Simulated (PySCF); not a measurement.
# The cost of calculations on C4H7ClS

C4H7ClS (SMILES CCC(=S)CCl) has 13 atoms, and is taken here as neutral and with spin multiplicity 1. An NMR calculation at the PBE0/pcSseg-1 level (151 basis functions) took 37 s in PySCF, on 1 thread of an Intel Xeon at 2.5 GHz.

Neighbour distances: C–Cl 1.79 Å, C–S 1.62 Å, C–C 1.50 to 1.53 Å, C–H 1.10 Å. TDDFT calculation with polarisability, run with PySCF 2.14.0 (with in-house routines). Settings: def2-SVPD (190 functions); density fitting; continuum solvent, chloroform. CAM-B3LYP (6 singlets) took 62 s on 1 thread of an Intel Xeon at 2.5 GHz. Result: lowest singlet excitation 2.51 eV, HOMO–LUMO gap 6.73 eV.

The geometry is the same as above. NMR calculation, computed with PySCF 2.14.0 (with in-house routines). Settings: pcSseg-1 (151 functions); density fitting; continuum solvent, cyclohexane. PBE0 took 37 s on 1 thread of an Intel Xeon at 2.5 GHz. Result: mean C shielding 82.5 ppm, mean H shielding 28.47 ppm, HOMO–LUMO gap 4.25 eV.

Times are wall-clock times, each measured once on a host shared with other jobs, which makes it rough. Results belong to these settings; their convergence is not shown here.
